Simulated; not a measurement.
BSnSiH2Cl: results and run times by method

BSnSiH2Cl has 6 atoms, and is taken here with a charge of +1 and with spin multiplicity 2. A run at the r²SCAN-D4/def2-SVP level (86 basis functions) took 3.3 s, on 2 threads of an Intel Xeon Platinum 8259CL (Cascade Lake). Every run below took under a minute.

Neighbour distances: Sn–Si 2.71 Å, B–Cl 1.58 Å, Si–H 1.49 to 1.62 Å. No bond of normal length joins BCl and SnSiH2, which come within 2.98 Å. Single points, computed with an electronic-structure code. Settings: unrestricted. Each run used 2 threads of an Intel Xeon Platinum 8259CL (Cascade Lake).

Method     Basis                    Energy (hartree)  Wall time  Notes
r²SCAN-D4  def2-SVP (86 functions)  −989.39960        3.3 s      no search from other starts; core potential
HF         STO-3G (52 functions)    −6728.63169       9.9 s

No cost ratio is given, since the runs differ in settings. ⟨S²⟩ of the unrestricted determinant reaches 1.03, against 0.75 for a pure spin state.

The r²SCAN-D4/def2-SVP run was launched with:
    dft run input.yaml --threads 2 --pin off --max-ram 4350MiB --events-out events.jsonl --progress --plain --runs-dir runs

Times are wall-clock times, each measured once on a shared host, where other jobs can slow it. The program was a development build of December 2026, and later builds may differ in speed. Unless noted, its times include a search for a lower state from other starts. The results hold for the settings shown, and need not be converged.
